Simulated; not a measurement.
C3H9InSe3 at 11 levels of theory: results, times and hardware

C3H9InSe3 has 16 atoms, and is taken here as neutral and with spin multiplicity 1. A run at the CCSD(T)/def2-TZVPP level (413 basis functions) took 43 s, on one NVIDIA H100 GPU and 4 threads of an AMD EPYC 7R13 (Zen 3). Every run below took under a minute.

Neighbour distances: In–Se 2.66 Å, Se–Se 2.32 Å, C–Se 1.95 to 1.96 Å, C–H 1.09 Å. No bond of normal length joins C2H6Se2 and CH3InSe, which come within 2.52 Å. Single points, run with an electronic-structure code. Settings: core potential. Hardware for each run: one NVIDIA H100 GPU and 4 threads of an AMD EPYC 7R13 (Zen 3).

Method     Basis                       Energy (hartree)  Correlation energy (hartree)  HOMO–LUMO gap (eV)  Dipole (D)  Wall time  Notes
LDA        def2-TZVPP (413 functions)  −7502.93424       –                             2.29                –           2.5 s
BLYP-D4    def2-TZVPP (413 functions)  −7514.69123       –                             2.29                –           2.1 s
B97M-V     def2-TZVPP (413 functions)  −7513.34045       –                             2.66                –           3.7 s
r²SCAN-D4  def2-TZVPP (413 functions)  −7514.61838       –                             2.69                3.51        3.1 s      also forces
BHLYP-D4   def2-TZVPP (413 functions)  −7514.48017       –                             5.50                –           2.4 s
HSE06-D4   def2-TZVPP (413 functions)  −7513.66980       –                             3.28                –           3.3 s
PBE0-D4    def2-TZVPP (413 functions)  −7513.66985       –                             4.03                –           2.4 s
PBE-QIDH   def2-TZVPP (413 functions)  −7512.47643       –                             –                   –           3.3 s      34 frozen orbitals
MP2        def2-QZVPP (790 functions)  −7510.61592       −2.77801                      –                   –           11 s       34 frozen orbitals
RPA@PBE    def2-TZVPP (413 functions)  −7510.11393       −2.53112                      –                   –           3.9 s      34 frozen orbitals
CCSD(T)    def2-TZVPP (413 functions)  −7509.43563       −1.74623                      –                   –           43 s       34 frozen orbitals

No ratio to LDA/def2-TZVPP is drawn for the higher levels, because of different settings or a GPU on a shared host.

The CCSD(T)/def2-TZVPP run was launched with:
    dft run in.yaml --threads 4 --pin off --events-out ev --progress --plain --max-ram 46080MiB --backend cuda --devices 0, --max-vram 37GiB

Times are wall-clock times, each measured once on a shared host, where other jobs can slow it. Other jobs may have used the GPU too. The program was a development build of December 2026, and later builds may differ in speed. Unless noted, its times include a search for a lower state from other starts. The results hold for the settings shown, and need not be converged.
